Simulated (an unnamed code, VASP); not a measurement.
TaPbN3 at 2 levels of theory: results, times and hardware

The system is a crystal of composition TaPbN3. A relaxation of cell and atoms at the r²SCAN+rVV10 level (10 atoms, 6×6×6 k mesh) finished in 2.2 min in the unnamed code, on 4 threads of an Arm Neoverse N1.

Starting cell: 10 atoms, space group R3c, edges of 5.848 Å, angles of 56.2°, 12.89 Å³ per atom. Relaxation of cell and atoms, computed with the unnamed code. Further output: fields on a grid. Settings: plane waves to 500 eV with PAW; a 6×6×6 k mesh; no spin polarisation. r²SCAN+rVV10 took 2.2 min on 4 threads of an Arm Neoverse N1. Result: relaxed volume 12.87 Å³/atom, gap 0.81 eV.

The cell is the same as at the start above. Single point with forces and stress, run with VASP 6.6.1. Settings: plane waves to 600 eV with PAW (N, Pb_d, Ta_pv); a 4×4×4 k mesh; no spin polarisation; PBEsol with 1 MPI rank on an Intel Xeon. Result: gap 0.47 eV, pressure 0.4 GPa, largest force 0.044 eV/Å.

The r²SCAN+rVV10 run was launched with:
    dft run input.yaml --threads 4 --pin off --max-ram 4608MiB --backend cpu --events-out ev --progress --plain --runs-dir out

Times are wall-clock times, each measured once on a host shared with other jobs, which makes it rough. The times of the unnamed code are those of a development build of December 2026. Gaps are read on the k mesh, which can miss the band edges. Results belong to these settings; their convergence is not shown here.
